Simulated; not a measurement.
# SiNH3SIF: results and run times by method

SiNH3SIF has 8 atoms, and is taken here with a charge of +1 and with spin multiplicity 2. A run at the r²SCANh/def2-mTZVPP level (153 basis functions) needed 61 s, on 4 threads of an Arm Neoverse V1. Every run below took under five minutes.

Neighbour distances include: Si–I 2.45 Å, Si–S 2.11 Å, Si–F 1.59 Å, Si–N 1.69 Å. Single points with forces, run with an electronic-structure code. Settings: unrestricted; core potential. Each one ran with 4 threads of an Arm Neoverse V1.
- BLYP-D4 (def2-TZVPP, 238 functions): 18 s; energy −1141.67103 hartree
- r²SCANh (def2-mTZVPP, 153 functions): 61 s; energy −1141.59063 hartree

No cost ratio is given, since the runs differ in settings.

The r²SCANh/def2-mTZVPP run was launched with `dft run in.yaml --threads 4 --pin off --events-out ev --progress --plain --max-ram 10444MiB`.

Each time is the wall time of a single run on a shared host, where other jobs can slow it. The times of the program are those of a development build of December 2026. Unless noted, its times include a search for a lower state from other starts. The results hold for the settings shown, and need not be converged.
